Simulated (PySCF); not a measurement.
# The cost of calculations on GeH2OCl2

GeH2OCl2 (SMILES [OH][GeH]([Cl])[Cl]) has 6 atoms, and is taken here as neutral and with spin multiplicity 3, which need not be its ground state. A run at the MP2/ANO-RCC-VTZP level (169 basis functions) took 11 min in PySCF, on 1 thread of an Arm Neoverse V1.

Neighbour distances: Ge–Cl 2.14 Å, Ge–O 1.75 Å, Ge–H 1.52 Å, O–H 0.96 Å. Single points, run with PySCF 2.14.0. Settings: unrestricted.
- CAM-B3LYP (def2-TZVP, 165 functions): 6.5 min on 1 thread of an Arm Neoverse V2; energy −3073.87550 hartree, dipole 0.57 D
- MP2 (ANO-RCC-VTZP, 169 functions; 20 frozen orbitals; sfX2C): 11 min on 1 thread of an Arm Neoverse V1; energy −3096.06220 hartree, correlation energy −1.14897 hartree

No cost ratio is given, since the runs differ in hardware and settings.

The MP2/ANO-RCC-VTZP run was launched with `OMP_NUM_THREADS=1 python run.py`.

Each time is the wall time of a single run on a host shared with other jobs, which makes it rough. Results belong to these settings; their convergence is not shown here.
